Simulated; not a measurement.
# What PBE and r²SCAN cost for Ca3Pd2Zn3

The system is a crystal of composition Ca3Pd2Zn3. A run at the r²SCAN level (8 atoms, 8×8×4 k mesh) took 3.4 min, on 1 thread of an Arm Neoverse N1.

Cell: 8 atoms, space group Pmmm, edges of 3.905, 4.616 and 9.564 Å, angles of 90°, 21.55 Å³ per atom. Single points with forces and stress, computed with an electronic-structure code. Settings: no spin polarisation. Each run used 1 thread of an Arm Neoverse N1.

| Method | Basis | k mesh | Gap (eV) | Pressure (GPa) | Largest force (eV/Å) | Wall time |
| --- | --- | --- | --- | --- | --- | --- |
| PBE | PAW, 420 eV | 6×6×2 | none | −0.1 | 0.016 | 46 s |
| r²SCAN | PAW, 500 eV | 8×8×4 | none | −1.7 | 0.218 | 3.4 min |

No ratio is drawn from the two times, since the runs differ in settings.

The r²SCAN run was launched with `dft run input.yaml --threads 1 --pin off --max-ram 2560MiB --backend cpu --events-out ev --progress --plain --runs-dir out`.

Each time is the wall time of a single run on a shared host, where other jobs can slow it. The times of the program are those of a development build of December 2026. The results hold for the settings shown, and need not be converged.
